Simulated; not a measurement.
# The cost of calculations on Mg3Te3

Mg3Te3 has 6 atoms, and is taken here as neutral and with spin multiplicity 3, which need not be its ground state. A run at the CCSD(T)/def2-SVP level (132 basis functions) finished in 4.8 min, on 4 threads of an Arm Neoverse V2, building on an earlier run. Every run below took under five minutes.

Neighbour distances: Mg–Te 2.68 to 2.90 Å, Mg–Mg 3.17 Å. Single points, computed with an electronic-structure code. Settings: unrestricted; no search from other starts; core potential; started from an earlier run. Each run used 4 threads of an Arm Neoverse V2.

| Method | Basis | Energy (hartree) | Correlation energy (hartree) | Wall time | Notes |
| --- | --- | --- | --- | --- | --- |
| PBE-D4 | def2-TZVP (246 functions) | −1404.15903 | – | 8.5 s |  |
| r²SCAN-D4 | def2-TZVP (246 functions) | −1404.78162 | – | 21 s |  |
| LC-ωPBE | def2-TZVP (246 functions) | −1404.37775 | – | 31 s |  |
| PBE0-D4 | def2-TZVP (246 functions) | −1404.25882 | – | 77 s |  |
| r²SCANh-D4 | def2-TZVP (246 functions) | −1404.73887 | – | 40 s |  |
| MP2 | def2-TZVP (246 functions) | −1402.00383 | −1.92511 | 28 s | 15 frozen orbitals |
| CCSD(T) | def2-SVP (132 functions) | −1400.30877 | −0.47418 | 4.8 min | 15 frozen orbitals |

No ratio to PBE-D4/def2-TZVP is drawn for the higher levels, because of different settings or a start from an earlier run.

The CCSD(T)/def2-SVP run was launched with `dft run in.yaml --threads 4 --pin off --events-out ev --progress --plain --max-ram 4787MiB`.

Each time is the wall time of a single run on a shared host, where other jobs can slow it. The times of the program are those of a development build of December 2026. Results belong to these settings; their convergence is not shown here.
